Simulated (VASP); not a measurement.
# The cost of calculations on CmB

The system is a crystal of composition CmB. A run at the r²SCAN level (2 atoms, 12×12×12 k mesh) needed 15 min in VASP, with 1 MPI rank on an AMD EPYC (Zen 5).

Cell: 2 atoms, space group Fm-3m, edges of 3.782 Å, angles of 60°, 19.13 Å³ per atom. Single points with populations, computed with VASP 6.6.1. Settings: a 12×12×12 k mesh; spin-polarised. Each one ran with 1 MPI rank on an AMD EPYC (Zen 5).

| Method | Basis | Gap (eV) | Pressure (GPa) | Net moment (μB) | Wall time |
| --- | --- | --- | --- | --- | --- |
| PBE | PAW (B, Cm), 500 eV | none | −1.8 | 7.80 | 2.3 min |
| r²SCAN | PAW (B, Cm), 800 eV | none | −0.4 | 8.04 | 15 min |

No ratio is drawn from the two times, since the runs differ in settings. The time of r²SCAN includes a first step with PBE, which took 4.3 min.

Each step of the r²SCAN run was launched with `mpirun -np 1 vasp_std > vasp.out`.

Each time is the wall time of a single run on a host shared with other jobs, which makes it rough. Some runs may not have reached the lowest state. The results hold for the settings shown, and need not be converged.
